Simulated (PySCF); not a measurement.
C6H9BN2O: results and run times by method

C6H9BN2O (SMILES c1coc(B2NCCN2)c1) has 19 atoms, and is taken here as neutral and with spin multiplicity 1. An NMR calculation at the PBE0/pcSseg-1 level (215 basis functions) needed 77 s in PySCF, on 1 thread of an Arm Neoverse N1. Every run below took under five minutes.

Neighbour distances include: C–O 1.34 to 1.37 Å, C–N 1.45 Å, C–C 1.37 to 1.54 Å, B–N 1.42 Å. NMR calculations, computed with PySCF 2.14.0 (with in-house routines). Settings: pcSseg-1 (215 functions); density fitting. Each run used 1 thread of an Arm Neoverse N1.

Method  Mean C shielding (ppm)  Mean H shielding (ppm)  HOMO–LUMO gap (eV)  Wall time  Notes
KT2     82.4                    26.82                   3.90                94 s
PBE0    76.7                    26.65                   5.83                77 s       continuum solvent, acetonitrile

No cost ratio is given, since the runs differ in settings.

Each time is the wall time of a single run on a shared host, where other jobs can slow it. Results belong to these settings; their convergence is not shown here.
